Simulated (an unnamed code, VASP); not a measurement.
# What r²SCAN cost for InBiS3

The system is a crystal of composition InBiS3. A relaxation of cell and atoms at the r²SCAN+rVV10 level (10 atoms, 4×4×4 k mesh) needed 3.6 h in VASP, with 1 MPI rank on an Intel Xeon.

Starting cell: 10 atoms, space group R-3, edges of 7.276 Å, angles of 55.6°, 24.46 Å³ per atom. Relaxation of cell and atoms, run with VASP 6.6.1. Settings: plane waves to 550 eV with PAW (Bi_d, In_d, S); a 4×4×4 k mesh; no spin polarisation. r²SCAN+rVV10 took 3.6 h with 1 MPI rank on an Intel Xeon. Result: relaxed volume 24.63 Å³/atom, gap 1.61 eV.

The time of r²SCAN+rVV10 includes a first relaxation with PBE, which took 32 min.

Starting cell: 10 atoms, space group R-3, edges of 7.553 Å, angles of 53°, 25.50 Å³ per atom. Relaxation of cell and atoms, run with the unnamed code. Settings: plane waves to 420 eV with PAW; a 4×4×4 k mesh; no spin polarisation; PBEsol. Result: relaxed volume 24.46 Å³/atom, gap 1.20 eV.

Each step of the r²SCAN+rVV10 run was launched with `mpirun -np 1 vasp_std > vasp.out`.

Times are wall-clock times, each measured once on a shared host, where other jobs can slow it. Gaps are read on the k mesh, which can miss the band edges. Results belong to these settings; their convergence is not shown here.
